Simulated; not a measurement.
# CH3CaMgS at 2 levels of theory: results, times and hardware

CH3CaMgS has 7 atoms, and is taken here with a charge of −1 and with spin multiplicity 1. A run at the r²SCAN-D4/def2-SVPD level (119 basis functions) finished in 3.6 s, on 2 threads of an Arm Neoverse V2. Every run below took under ten seconds.

Neighbour distances include: Ca–S 2.80 Å, Ca–Mg 3.06 Å, C–S 1.60 Å, Mg–C 2.22 Å. Single points, computed with an electronic-structure code. Each run used 2 threads of an Arm Neoverse V2.
- r²SCAN-D4 (def2-SVPD, 119 functions; no search from other starts): 3.6 s; energy −1315.24428 hartree
- HF (STO-3G, 39 functions): 0.16 s; energy −1298.95273 hartree

No cost ratio is given, since the runs differ in settings.

The r²SCAN-D4/def2-SVPD run was launched with `dft run input.yaml --threads 2 --pin off --max-ram 4350MiB --events-out events.jsonl --progress --plain --runs-dir runs`.

Times are wall-clock times, each measured once on a host shared with other jobs, which makes it rough. The times of the program are those of a development build of December 2026. Unless noted, its times include a search for a lower state from other starts. The results hold for the settings shown, and need not be converged.
